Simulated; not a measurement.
# The cost of calculations on BH2S

BH2S has 4 atoms, and is taken here with a charge of −1 and with spin multiplicity 1. A run at the CCSD(T)/def2-TZVPPD level (122 basis functions) needed 6.0 s, on 2 threads of an Arm Neoverse V1.

Neighbour distances: B–S 1.74 Å, S–H 1.45 Å. Single points, run with an electronic-structure code. Settings: def2-TZVPPD (122 functions). Hardware for each run: 2 threads of an Arm Neoverse V1.

| Method | Energy (hartree) | Correlation energy (hartree) | HOMO–LUMO gap (eV) | Wall time | Notes |
| --- | --- | --- | --- | --- | --- |
| PBE-D4 | −423.89827 | – | – | 2.3 s |  |
| r²SCAN-D4 | −424.05793 | – | – | 4.4 s |  |
| B3LYP-D4 | −424.13147 | – | – | 1.2 s |  |
| PBE0-D4 | −423.92358 | – | 2.06 | 1.0 s |  |
| ωB97M-V | −424.05112 | – | – | 3.9 s |  |
| CCSD(T) | −423.55346 | −0.37173 | – | 6.0 s | 6 frozen orbitals |

On like hardware and at like settings, r²SCAN-D4 took about 1.9 times as long as PBE-D4, ωB97M-V about 1.7 times and CCSD(T) about 2.6 times. The highest filled level lies above zero in at least one run, where the extra charge is then held only by the finite basis.

The CCSD(T) run was launched with `dft run in.yaml --threads 2 --pin off --events-out ev --progress --plain --max-ram 4352MiB`.

Times are wall-clock times, each measured once on a host shared with other jobs, which makes it rough. The times of the program are those of a development build of December 2026. Unless noted, its times include a search for a lower state from other starts. Results belong to these settings; their convergence is not shown here.
